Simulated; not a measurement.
# How long does r²SCAN take for InNH5O?

InNH5O has 8 atoms, and is taken here with a charge of −1 and with spin multiplicity 1. A run at the r²SCAN-D4/def2-SVPD level (115 basis functions) finished in 2.5 s, on 2 threads of an Arm Neoverse V1. Every run below took under ten seconds.

Neighbour distances: In–O 1.57 Å, In–N 1.58 Å, In–H 1.42 to 1.46 Å. Single points, computed with an electronic-structure code. Hardware for each run: 2 threads of an Arm Neoverse V1.
- r²SCAN-D4 (def2-SVPD, 115 functions; no search from other starts; core potential): 2.5 s; energy −321.89065 hartree
- HF (STO-3G, 42 functions): 1.3 s; energy −5811.98566 hartree

No ratio is drawn from the two times, since the runs differ in settings.

The r²SCAN-D4/def2-SVPD run was launched with `dft run input.yaml --threads 2 --pin off --max-ram 4350MiB --events-out events.jsonl --progress --plain --runs-dir runs`.

Times are wall-clock times, each measured once on a shared host, where other jobs can slow it. The times of the program are those of a development build of December 2026. Unless noted, its times include a search for a lower state from other starts. The results hold for the settings shown, and need not be converged.
